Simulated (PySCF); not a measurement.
# C3H6NO at 2 levels of theory: results, times and hardware

C3H6NO (SMILES CC=C(N)[O-]) has 11 atoms, and is taken here with a charge of −1 and with spin multiplicity 1. An NMR calculation at the PBE0/pcSseg-1 level (115 basis functions) finished in 6.1 s in PySCF, on 1 thread of an AMD EPYC 7R43 (Zen 3). Every run below took under a minute.

Neighbour distances include: C–O 1.26 Å, C–N 1.45 Å, C–C 1.39 to 1.49 Å, N–H 1.02 Å. NMR calculation, run with PySCF 2.14.0 (with in-house routines). Settings: pcSseg-1 (115 functions); density fitting. PBE0 took 6.1 s on 1 thread of an AMD EPYC 7R43 (Zen 3). Result: mean C shielding 109.2 ppm, mean H shielding 29.70 ppm, HOMO–LUMO gap 5.22 eV.

The geometry is the same as above. Single point with fields on a grid, run with PySCF 2.14.0 (with in-house routines). Settings: ma-def2-TZVP (211 functions); density fitting. ωB97X-D3(BJ) took 11 s on 1 thread of an AMD EPYC 7R43 (Zen 3). Result: energy −248.10695 hartree, HOMO–LUMO gap 6.14 eV.

Times are wall-clock times, each measured once on a shared host, where other jobs can slow it. Results belong to these settings; their convergence is not shown here.
